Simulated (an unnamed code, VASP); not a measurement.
# SnGe2O3 at 2 levels of theory: results, times and hardware

The system is a crystal of composition SnGe2O3. A relaxation of cell and atoms at the r²SCAN+rVV10 level (6 atoms, 12×12×4 k mesh) finished in 3.3 h in VASP, with 1 MPI rank on an Intel Xeon.

Starting cell: 6 atoms, space group P-3m1, edges of 3.203, 3.203 and 9.350 Å, angles of 90°, 90° and 120°, 13.85 Å³ per atom. Relaxation of cell and atoms, run with VASP 6.6.1. Settings: plane waves to 660 eV with PAW (Ge_d, O, Sn_d); a 12×12×4 k mesh; no spin polarisation. r²SCAN+rVV10 took 3.3 h with 1 MPI rank on an Intel Xeon. Result: relaxed volume 13.96 Å³/atom, no gap.

The time of r²SCAN+rVV10 includes a first relaxation with PBE, which took 36 min.

Starting cell: 6 atoms, space group P-3m1, edges of 3.430, 3.430 and 8.396 Å, angles of 90°, 90° and 120°, 14.26 Å³ per atom. Relaxation of cell and atoms, computed with the unnamed code. Further output: fields on a grid. Settings: plane waves to 420 eV with PAW; a 9×9×4 k mesh; no spin polarisation; PBEsol. Result: relaxed volume 13.85 Å³/atom, gap 0.03 eV.

Each step of the r²SCAN+rVV10 run was launched with `mpirun -np 1 vasp_std > vasp.out`.

Times are wall-clock times, each measured once on a host shared with other jobs, which makes it rough. Gaps are read on the k mesh, which can miss the band edges. Results belong to these settings; their convergence is not shown here.
